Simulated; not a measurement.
CH2ClF2: results and run times by method

CH2ClF2 has 6 atoms, and is taken here with a charge of −1 and with spin multiplicity 1. A run at the CCSD(T)/def2-TZVPPD level (202 basis functions) needed 59 s, on 4 threads of an Arm Neoverse V1.

Neighbour distances: C–F 1.37 Å, C–H 1.09 to 1.10 Å. No bond of normal length joins CH2F2 and Cl, which come within 2.39 Å. Single points, computed with an electronic-structure code. Each run used 4 threads of an Arm Neoverse V1.

Method     Basis                        Energy (hartree)  Correlation energy (hartree)  HOMO–LUMO gap (eV)  Wall time  Notes
BLYP-D4    def2-TZVPPD (202 functions)  −699.36895        –                             –                   1.4 s
PBE-D4     def2-TZVPPD (202 functions)  −698.96933        –                             –                   1.3 s
B97M-V     def2-TZVPPD (202 functions)  −699.19983        –                             –                   6.0 s
r²SCAN-D4  def2-TZVPPD (202 functions)  −699.25696        –                             –                   2.6 s
HF         STO-3G (26 functions)        −689.12284        –                             –                   0.10 s
B3LYP-D4   def2-TZVPPD (202 functions)  −699.42295        –                             –                   2.0 s
PBE0-D4    def2-TZVPPD (202 functions)  −699.00674        –                             5.38                1.7 s
ωB97M-V    def2-TZVPPD (202 functions)  −699.30409        –                             –                   4.6 s
PBE-QIDH   def2-TZVPPD (202 functions)  −698.89398        –                             –                   3.1 s      8 frozen orbitals
MP2        def2-QZVPPD (340 functions)  −698.56982        −0.95901                      –                   8.0 s      8 frozen orbitals
RPA@PBE    def2-TZVPPD (202 functions)  −698.91380        −1.37450                      –                   3.2 s      8 frozen orbitals
CCSD(T)    def2-TZVPPD (202 functions)  −698.52877        −0.93951                      –                   59 s       8 frozen orbitals

On like hardware and at like settings, PBE-QIDH/def2-TZVPPD took about 2.4 times as long as PBE-D4/def2-TZVPPD, RPA@PBE/def2-TZVPPD about 2.5 times and CCSD(T)/def2-TZVPPD about 45 times. No ratio to PBE-D4/def2-TZVPPD is drawn for MP2/def2-QZVPPD, since the runs differ in settings.

The CCSD(T)/def2-TZVPPD run was launched with:
    dft run in.yaml --threads 4 --pin off --events-out ev --progress --plain --max-ram 9574MiB

Times are wall-clock times, each measured once on a host shared with other jobs, which makes it rough. The program was a development build of December 2026, and later builds may differ in speed. Unless noted, its times include a search for a lower state from other starts. Results belong to these settings; their convergence is not shown here.
